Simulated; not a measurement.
The cost of calculations on Cu2Te2

Cu2Te2 has 4 atoms, and is taken here with a charge of −1 and with spin multiplicity 2. A run at the CCSD(T)/def2-SVPD level (138 basis functions) took 2.8 min, on 4 threads of an Arm Neoverse V2, building on an earlier run. Every run below took under five minutes.

Neighbour distances: Cu–Te 2.50 Å, Cu–Cu 2.35 Å. Single points, computed with an electronic-structure code. Settings: unrestricted; no search from other starts. Each one ran with 4 threads of an Arm Neoverse V2.

Method     Basis                       Energy (hartree)  Correlation energy (hartree)  Wall time  Notes
PBE-D4     def2-TZVPD (214 functions)  −3816.84657       –                             7.0 s      core potential; started from an earlier run; also forces
r²SCAN-D4  def2-TZVPD (214 functions)  −3817.52070       –                             15 s       core potential; started from an earlier run
HF         STO-3G (90 functions)       −16335.30203      –                             20 s
LC-ωPBE    def2-TZVPD (214 functions)  −3816.94802       –                             20 s       core potential; started from an earlier run
PBE0-D4    def2-TZVPD (214 functions)  −3816.85935       –                             12 s       core potential; started from an earlier run
B2PLYP     def2-TZVPD (214 functions)  −3816.36264       –                             27 s       26 frozen orbitals; core potential; started from an earlier run
MP2        def2-TZVPD (214 functions)  −3813.85189       −1.80969                      14 s       26 frozen orbitals; core potential; started from an earlier run
RPA@PBE    def2-TZVPD (214 functions)  −3814.16646       −2.26647                      14 s       26 frozen orbitals; core potential; started from an earlier run
CCSD(T)    def2-SVPD (138 functions)   −3812.46267       −0.88365                      2.8 min    26 frozen orbitals; core potential; started from an earlier run

No ratio to PBE-D4/def2-TZVPD is drawn for the higher levels, since the runs differ in settings. The highest filled level lies above zero in at least one run, where the extra charge is then held only by the finite basis. ⟨S²⟩ of the unrestricted determinant reaches 3.25, against 0.75 for a pure spin state. The T1 diagnostic reaches 0.059, so coupled cluster is less dependable here than usual.

The CCSD(T)/def2-SVPD run was launched with:
    dft run in.yaml --threads 4 --pin off --events-out ev --progress --plain --max-ram 4787MiB

Times are wall-clock times, each measured once on a host shared with other jobs, which makes it rough. The program was a development build of December 2026, and later builds may differ in speed. Results belong to these settings; their convergence is not shown here.
